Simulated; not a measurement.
# How long does PBE0 take for InSiH4Cl?

InSiH4Cl (SMILES [SiH3][InH][Cl]) has 7 atoms, and is taken here as neutral and with spin multiplicity 3, which need not be its ground state. A run at the PBE0/def2-TZVPD level (181 basis functions) took 43 s, on 1 thread of an Intel Xeon at 2.5 GHz (Skylake/Cascade Lake).

Neighbour distances: In–Cl 2.39 Å, In–Si 2.59 Å, In–H 1.74 Å, Si–H 1.50 to 1.51 Å. Single point, computed with an electronic-structure code. Settings: def2-TZVPD (181 functions); unrestricted; core potential. PBE0 took 43 s on 1 thread of an Intel Xeon at 2.5 GHz (Skylake/Cascade Lake). Result: energy −941.87736 hartree.

Another geometry was used too. Neighbour distances: In–Cl 2.33 Å, In–Si 2.60 Å, In–H 1.79 Å, Si–H 1.47 Å. Single point, computed with an electronic-structure code. Settings: def2-SVP (82 functions); unrestricted; no search from other starts; core potential. r²SCAN-D4 took 6.3 s on 1 thread of an Intel Xeon at 2.5 GHz (Skylake/Cascade Lake). Result: energy −941.90280 hartree.

The PBE0/def2-TZVPD run was launched with `dft run input.yaml --threads 1 --pin off --max-ram 2610MiB --events-out events.jsonl --progress --plain --runs-dir runs`.

Each time is the wall time of a single run on a host shared with other jobs, which makes it rough. The times of the program are those of a development build of December 2026. Unless noted, its times include a search for a lower state from other starts. Results belong to these settings; their convergence is not shown here.
